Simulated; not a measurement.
# InSiH5O3: results and run times by method

InSiH5O3 has 10 atoms, and is taken here as neutral and with spin multiplicity 1. A run at the r²SCAN-D4/def2-SVP level (111 basis functions) finished in 2.6 s, on 2 threads of an Arm Neoverse V1. Every run below took under ten seconds.

Neighbour distances include: In–Si 2.92 Å, In–O 1.93 to 2.43 Å, Si–O 1.58 to 1.69 Å, In–H 1.66 Å. Single points, computed with an electronic-structure code. Each run used 2 threads of an Arm Neoverse V1.

| Method | Basis | Energy (hartree) | HOMO–LUMO gap (eV) | Wall time | Notes |
| --- | --- | --- | --- | --- | --- |
| r²SCAN-D4 | def2-SVP (111 functions) | −708.06669 | 5.88 | 2.6 s | no search from other starts; core potential |
| HF | STO-3G (56 functions) | −6193.00016 | – | 0.56 s |  |

No cost ratio is given, since the runs differ in settings.

The r²SCAN-D4/def2-SVP run was launched with `dft run input.yaml --threads 2 --pin off --max-ram 5220MiB --events-out events.jsonl --progress --plain --runs-dir runs`.

Times are wall-clock times, each measured once on a shared host, where other jobs can slow it. The times of the program are those of a development build of December 2026. Unless noted, its times include a search for a lower state from other starts. The results hold for the settings shown, and need not be converged.
